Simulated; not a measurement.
# GeSi2HF at 3 levels of theory: results, times and hardware

GeSi2HF (SMILES F[Si]1[Si+]=[GeH]1) has 5 atoms, and is taken here with a charge of +1 and with spin multiplicity 2. A run at the CCSD(T)/def2-SVP level (87 basis functions) finished in 15 s, on 2 threads of an Intel Xeon at 2.7 GHz. Every run below took under a minute.

Neighbour distances: Ge–Si 2.27 to 2.32 Å, Si–Si 2.23 Å, Si–F 1.59 Å, Ge–H 1.53 Å. Single points, run with an electronic-structure code. Settings: unrestricted. Each one ran with 2 threads of an Intel Xeon at 2.7 GHz.
- MP2 (def2-TZVPP, 177 functions; 20 frozen orbitals): 24 s; energy −2753.70438 hartree, correlation energy −0.67470 hartree
- CCSD(T) (def2-SVP, 87 functions; 20 frozen orbitals): 15 s; energy −2753.02026 hartree, correlation energy −0.59682 hartree

No cost ratio is given, since the runs differ in settings.

Another geometry was used too. Neighbour distances: Ge–Si 2.80 to 2.82 Å, Si–Si 2.23 Å, Si–F 1.60 Å, Ge–H 1.64 Å. Single point, computed with an electronic-structure code. Settings: def2-SVP (87 functions); unrestricted; no search from other starts. r²SCAN-D4 took 3.6 s on 2 threads of an Intel Xeon at 2.7 GHz. Result: energy −2755.46196 hartree.

The CCSD(T)/def2-SVP run was launched with `dft run input.yaml --threads 2 --pin off --max-ram 4350MiB --events-out events.jsonl --progress --plain --runs-dir runs`.

Each time is the wall time of a single run on a host shared with other jobs, which makes it rough. The program was a development build of December 2026, and later builds may differ in speed. Unless noted, its times include a search for a lower state from other starts. Results belong to these settings; their convergence is not shown here.
